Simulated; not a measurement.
BeSiAs2 at 2 levels of theory: results, times and hardware

The system is a crystal of composition BeSiAs2. A relaxation of cell and atoms at the r²SCAN+rVV10 level (8 atoms, 12×12×2 k mesh) took 64 s, on 4 threads of an Arm Neoverse V1. Every run below took under five minutes.

Starting cell: 8 atoms, space group P6_3/mmc, edges of 3.558, 3.558 and 11.737 Å, angles of 90°, 90° and 120°, 16.09 Å³ per atom. Relaxation of cell and atoms, run with an electronic-structure code. Further output: fields on a grid. Settings: plane waves to 500 eV with PAW; a 12×12×2 k mesh; no spin polarisation. r²SCAN+rVV10 took 64 s on 4 threads of an Arm Neoverse V1. Result: relaxed volume 16.30 Å³/atom, no gap.

Starting cell: 8 atoms, space group P6_3/mmc, edges of 3.561, 3.561 and 13.805 Å, angles of 90°, 90° and 120°, 18.95 Å³ per atom. Relaxation of cell and atoms, run with an electronic-structure code. Further output: fields on a grid. Settings: plane waves to 420 eV with PAW; a 9×9×2 k mesh; no spin polarisation. PBEsol took 37 s on 4 threads of an Arm Neoverse V1. Result: relaxed volume 16.09 Å³/atom, no gap.

The r²SCAN+rVV10 run was launched with:
    dft run input.yaml --threads 4 --pin off --max-ram 4608MiB --backend cpu --events-out ev --progress --plain --runs-dir out

Each time is the wall time of a single run on a host shared with other jobs, which makes it rough. The times of the program are those of a development build of December 2026. The results hold for the settings shown, and need not be converged.
